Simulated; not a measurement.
# Co2F4 at 6 levels of theory: results, times and hardware

Co2F4 has 6 atoms, and is taken here as neutral and with spin multiplicity 3, which need not be its ground state. A run at the MP2/def2-TZVP level (214 basis functions) took 58 s, on 4 threads of an Arm Neoverse V1, building on an earlier run.

Neighbour distances: Co–Co 2.90 Å, Co–F 1.72 to 1.94 Å. Single points, run with an electronic-structure code. Settings: def2-TZVP (214 functions); unrestricted; no search from other starts; started from an earlier run. Each one ran with 4 threads of an Arm Neoverse V1.

| Method | Energy (hartree) | Correlation energy (hartree) | Wall time | Notes |
| --- | --- | --- | --- | --- |
| PBE-D4 | −3164.41807 | – | 17 s |  |
| r²SCAN-D4 | −3165.08509 | – | 51 s |  |
| LC-ωPBE | −3164.64483 | – | 29 s |  |
| PBE0-D4 | −3164.41463 | – | 51 s |  |
| ωB97X-V | −3164.81203 | – | 2.0 min |  |
| MP2 | −3162.87333 | −1.96330 | 58 s | 14 frozen orbitals |

No ratio to PBE-D4 is drawn for the higher levels, because of a start from an earlier run. ⟨S²⟩ of the unrestricted determinant reaches 3.90, against 2.00 for a pure spin state.

The MP2 run was launched with `dft run in.yaml --threads 4 --pin off --events-out ev --progress --plain --max-ram 4787MiB`.

Each time is the wall time of a single run on a host shared with other jobs, which makes it rough. The program was a development build of December 2026, and later builds may differ in speed. The results hold for the settings shown, and need not be converged.
